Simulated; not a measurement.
# The cost of calculations on CH3SSi

CH3SSi has 6 atoms, and is taken here as neutral and with spin multiplicity 2. A run at the CCSD(T)/def2-TZVPP level (157 basis functions) finished in 65 s, on 2 threads of an Arm Neoverse V2.

Neighbour distances include: Si–S 2.18 Å, C–S 1.94 Å, Si–C 1.86 Å, S–H 1.35 Å. Single points, run with an electronic-structure code. Settings: def2-TZVPP (157 functions); unrestricted. Each one ran with 2 threads of an Arm Neoverse V2.
- PBE-D4: 2.9 s; energy −727.10337 hartree
- r²SCAN-D4: 8.5 s; energy −727.39593 hartree
- B3LYP-D4: 4.7 s; energy −727.51447 hartree
- PBE0-D4: 4.7 s; energy −727.16209 hartree
- ωB97M-V: 14 s; energy −727.39993 hartree
- CCSD(T) (11 frozen orbitals): 65 s; energy −726.45553 hartree, correlation energy −0.49828 hartree

No ratio to PBE-D4 is drawn for the higher levels, because of different settings or searches for a lower state.

The CCSD(T) run was launched with `dft run in.yaml --threads 2 --pin off --events-out ev --progress --plain --max-ram 4352MiB`.

Each time is the wall time of a single run on a host shared with other jobs, which makes it rough. The program was a development build of December 2026, and later builds may differ in speed. Unless noted, its times include a search for a lower state from other starts. The results hold for the settings shown, and need not be converged.
